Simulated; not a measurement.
BH3 at 14 levels of theory: results, times and hardware

BH3 has 4 atoms, and is taken here with a charge of +1 and with spin multiplicity 4, which need not be its ground state. A run at the CCSD(T)/def2-QZVPP level (147 basis functions) took 3.9 s, on 4 threads of an Arm Neoverse V1. Every run below took under a minute.

Neighbour distances: B–H 1.19 to 1.28 Å. Single points, run with an electronic-structure code.

Method          Basis                       Energy (hartree)  Correlation energy (hartree)  Wall time  Hardware                                             Notes
PBE             aug-cc-pVDZ (50 functions)  −25.91141         –                             0.64 s     1 thread, AMD EPYC 7R13 (Zen 3)                      unrestricted
r²SCAN          aug-cc-pVDZ (50 functions)  −25.94955         –                             1.0 s      1 thread, AMD EPYC 7R13 (Zen 3)                      unrestricted
HF              aug-cc-pVDZ (50 functions)  −25.79637         –                             0.12 s     1 thread, AMD EPYC 7R13 (Zen 3)                      unrestricted
B3LYP           aug-cc-pVDZ (50 functions)  −25.95912         –                             0.76 s     1 thread, AMD EPYC 7R13 (Zen 3)                      unrestricted
HSE06           aug-cc-pVDZ (50 functions)  −25.91891         –                             0.79 s     1 thread, AMD EPYC 7R13 (Zen 3)                      unrestricted
ωB97M-V         aug-cc-pVDZ (50 functions)  −25.91836         –                             2.4 s      1 thread, AMD EPYC 7R13 (Zen 3)                      unrestricted
B2PLYP          aug-cc-pVDZ (50 functions)  −25.91628         –                             1.0 s      1 thread, AMD EPYC 7R13 (Zen 3)                      1 frozen orbital; unrestricted
MP2             6-31++G** (37 functions)    −25.85280         −0.06170                      0.18 s     1 thread, Arm Neoverse V2                            no frozen orbitals; restricted open-shell; also forces
RPA@PBE         aug-cc-pVDZ (50 functions)  −25.93853         −0.15092                      0.73 s     1 thread, AMD EPYC 7R13 (Zen 3)                      1 frozen orbital; unrestricted
SC-NEVPT2(3,9)  cc-pVDZ (29 functions)      −25.85080         –                             0.84 s     1 thread, Intel Xeon Platinum 8259CL (Cascade Lake)  frozen core; restricted open-shell
CCSD(T)         aug-cc-pVDZ (50 functions)  −25.87144         −0.07507                      0.73 s     1 thread, AMD EPYC 7R13 (Zen 3)                      1 frozen orbital; unrestricted
CCSD(T)         def2-QZVPP (147 functions)  −25.89493         −0.08863                      3.9 s      4 threads, Arm Neoverse V1                           1 frozen orbital; unrestricted
CCSDT(Q)        aug-cc-pVDZ (50 functions)  −25.87208         −0.07571                      10 s       1 thread, AMD EPYC 7R13 (Zen 3)                      1 frozen orbital; unrestricted
CCSDTQ          aug-cc-pVDZ (50 functions)  −25.87208         −0.07571                      7.0 s      1 × NVIDIA H100 + 2 threads, AMD EPYC 7R13 (Zen 3)   1 frozen orbital; unrestricted
full CI         aug-cc-pVDZ (50 functions)  −25.87206         –                             30 s       1 × NVIDIA H100 + 2 threads, AMD EPYC 7R13 (Zen 3)   1 frozen orbital; restricted open-shell

No ratio to PBE/aug-cc-pVDZ is drawn for the higher levels, because of different hardware or settings or searches for a lower state. CCSDTQ/aug-cc-pVDZ lies 0.64 millihartree below CCSD(T)/aug-cc-pVDZ.

The CCSD(T)/def2-QZVPP run was launched with:
    dft run in.yaml --threads 4 --pin off --events-out ev --progress --plain --max-ram 9574MiB

Times are wall-clock times, each measured once on a shared host, where other jobs can slow it. Other jobs may have used the GPU too. The program was a development build of December 2026, and later builds may differ in speed. Unless noted, its times include a search for a lower state from other starts. Results belong to these settings; their convergence is not shown here.
